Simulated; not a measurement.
GaN at 3 levels of theory: results, times and hardware

The system is a periodic cell of composition GaN. A run at the HSE06 level (72 atoms, 1×1×1 shifted k mesh) finished in 35 s, on one NVIDIA H100 GPU and 4 threads of an AMD EPYC 7R13 (Zen 3). Every run below took under a minute.

Cell: 72 atoms, space group P6_3mc, edges of 9.656, 9.656 and 10.487 Å, angles of 90°, 90° and 120°, 11.76 Å³ per atom. Single points with forces, computed with an electronic-structure code. Settings: a 1×1×1 shifted k mesh; no spin polarisation. Each one ran with one NVIDIA H100 GPU and 4 threads of an AMD EPYC 7R13 (Zen 3).

Method  Basis                         Gap (eV)  Pressure (GPa)  Largest force (eV/Å)  Wall time  Notes
PBE     PAW (an earlier set), 420 eV  3.50      –               0.011                 1.7 s
r²SCAN  PAW (an earlier set), 500 eV  3.93      −6.2            0.015                 2.4 s      also stress
HSE06   PAW (an earlier set), 420 eV  4.82      −6.3            0.024                 35 s       also stress

No ratio to PBE is drawn for r²SCAN or HSE06, since the runs differ in settings. From PBE to HSE06 the gap goes from 3.50 to 4.82 eV.

Times are wall-clock times, each measured once on a shared host, where other jobs can slow it. Other jobs may have used the GPU too. The program was a development build of December 2026, and later builds may differ in speed. Gaps are read on the k mesh, which can miss the band edges. The 1×1×1 mesh is coarse, and a denser one would cost more. The results hold for the settings shown, and need not be converged.
